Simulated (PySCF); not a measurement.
# The cost of calculations on C4H5NS

C4H5NS (SMILES Cc1cnsc1) has 11 atoms, and is taken here as neutral and with spin multiplicity 1. An NMR calculation at the PBE0/pcSseg-1 level (134 basis functions) finished in 14 s in PySCF, on 1 thread of an Arm Neoverse V2.

Neighbour distances include: N–S 1.63 Å, C–S 1.71 Å, C–N 1.30 Å, C–C 1.37 to 1.49 Å. NMR calculations with field gradients, computed with PySCF 2.14.0 (with in-house routines). Settings: density fitting. Each one ran with 1 thread of an Arm Neoverse V2.

| Method | Basis | Mean C shielding (ppm) | Mean H shielding (ppm) | HOMO–LUMO gap (eV) | Wall time | Notes |
| --- | --- | --- | --- | --- | --- | --- |
| BLYP | 6-31G* (98 functions) | 85.0 | 27.94 | 4.68 | 12 s | also a triplet excitation |
| PBE0 | pcSseg-1 (134 functions) | 70.2 | 26.88 | 6.56 | 14 s | also fields on a grid |

No cost ratio is given, since the runs differ in settings.

Times are wall-clock times, each measured once on a host shared with other jobs, which makes it rough. The results hold for the settings shown, and need not be converged.
